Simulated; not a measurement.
# How long does CCSD(T) take for C5H9B?

C5H9B (SMILES BCCCC#C) has 15 atoms, and is taken here as neutral and with spin multiplicity 1. A run at the CCSD(T)/def2-SVP level (129 basis functions) finished in 46 s, on 2 threads of an AMD EPYC (Zen 3).

Neighbour distances: C–C 1.22 to 1.54 Å, B–C 1.61 Å, C–H 1.08 to 1.10 Å, B–H 1.22 Å. Single points, run with an electronic-structure code. Hardware for each run: 2 threads of an AMD EPYC (Zen 3).

| Method | Basis | Energy (hartree) | Correlation energy (hartree) | Wall time | Notes |
| --- | --- | --- | --- | --- | --- |
| MP2 | def2-TZVPP (312 functions) | −220.18868 | −0.94257 | 24 s | 6 frozen orbitals |
| CCSD(T) | def2-SVP (129 functions) | −219.87698 | −0.87052 | 46 s | 6 frozen orbitals |

No ratio is drawn from the two times, since the runs differ in settings.

Another geometry was used too. Neighbour distances: C–C 1.21 to 1.54 Å, B–C 1.60 Å, C–H 1.05 to 1.09 Å, B–H 1.17 to 1.18 Å. Single point, run with an electronic-structure code. Settings: def2-SVP (129 functions); no search from other starts. r²SCAN-D4 took 5.1 s on 2 threads of an AMD EPYC (Zen 3). Result: energy −220.39785 hartree, HOMO–LUMO gap 5.89 eV.

The CCSD(T)/def2-SVP run was launched with `dft run input.yaml --threads 2 --pin off --max-ram 5220MiB --events-out events.jsonl --progress --plain --runs-dir runs`.

Each time is the wall time of a single run on a host shared with other jobs, which makes it rough. The times of the program are those of a development build of December 2026. Unless noted, its times include a search for a lower state from other starts. The results hold for the settings shown, and need not be converged.
